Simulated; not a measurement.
# How long does r²SCAN take for TaVB4?

The system is a crystal of composition TaVB4. A relaxation of cell and atoms at the r²SCAN level (6 atoms, 12×12×6 k mesh) took 23 s, on 1 thread of an Intel Xeon 6975P-C (Granite Rapids). Every run below took under a minute.

Starting cell: 6 atoms, space group P6/mmm, edges of 3.049, 3.049 and 6.318 Å, angles of 90°, 90° and 120°, 8.48 Å³ per atom. Relaxations of cell and atoms, computed with an electronic-structure code. Settings: no spin polarisation.
- PBE (plane waves to 420 eV with PAW; 15×15×6 mesh): 28 s on 1 thread of an Arm Neoverse V2; relaxed volume 8.54 Å³/atom, no gap
- r²SCAN (plane waves to 500 eV with PAW; 12×12×6 mesh): 23 s on 1 thread of an Intel Xeon 6975P-C (Granite Rapids); relaxed volume 8.45 Å³/atom, no gap

No cost ratio is given, since the runs differ in hardware and settings.

The r²SCAN run was launched with `dft run input.yaml --threads 1 --pin off --max-ram 2560MiB --backend cpu --events-out ev --progress --plain --runs-dir out`.

Times are wall-clock times, each measured once on a shared host, where other jobs can slow it. The times of the program are those of a development build of December 2026. The results hold for the settings shown, and need not be converged.
